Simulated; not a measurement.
# Zr6In2O15: results and run times by method

The system is a periodic cell of composition Zr6In2O15. A relaxation of cell and atoms at the r²SCAN level (23 atoms, 2×4×4 k mesh) needed 6.2 min, on 8 threads of an Intel Xeon at 2.5 GHz (Skylake/Cascade Lake). Every run below took under ten minutes.

Starting cell: 23 atoms, space group P1, edges of 10.502, 5.035 and 5.063 Å, angles of 90°, 11.64 Å³ per atom. Relaxations of cell and atoms, run with an electronic-structure code. Settings: a 2×4×4 k mesh; no spin polarisation.

| Method | Basis | Relaxed volume (Å³/atom) | Gap (eV) | Wall time | Hardware |
| --- | --- | --- | --- | --- | --- |
| PBE | PAW (an earlier set), 420 eV | 12.35 | 2.50 | 52 s | 8 threads, Intel Xeon 6975P-C (Granite Rapids) |
| PBEsol | PAW (an earlier set), 420 eV | 11.91 | 2.51 | 37 s | 8 threads, Intel Xeon 6975P-C (Granite Rapids) |
| r²SCAN | PAW (an earlier set), 500 eV | 12.05 | 3.01 | 6.2 min | 8 threads, Intel Xeon at 2.5 GHz (Skylake/Cascade Lake) |

No ratio to PBE is drawn for r²SCAN, since the runs differ in hardware and settings.

The r²SCAN run was launched with `dft run input.yaml --threads 8 --pin off --max-ram 24576MiB --backend cpu --events-out ev --progress --plain --runs-dir out`.

Each time is the wall time of a single run on a shared host, where other jobs can slow it. The program was a development build of December 2026, and later builds may differ in speed. Gaps are read on the k mesh, which can miss the band edges. The results hold for the settings shown, and need not be converged.
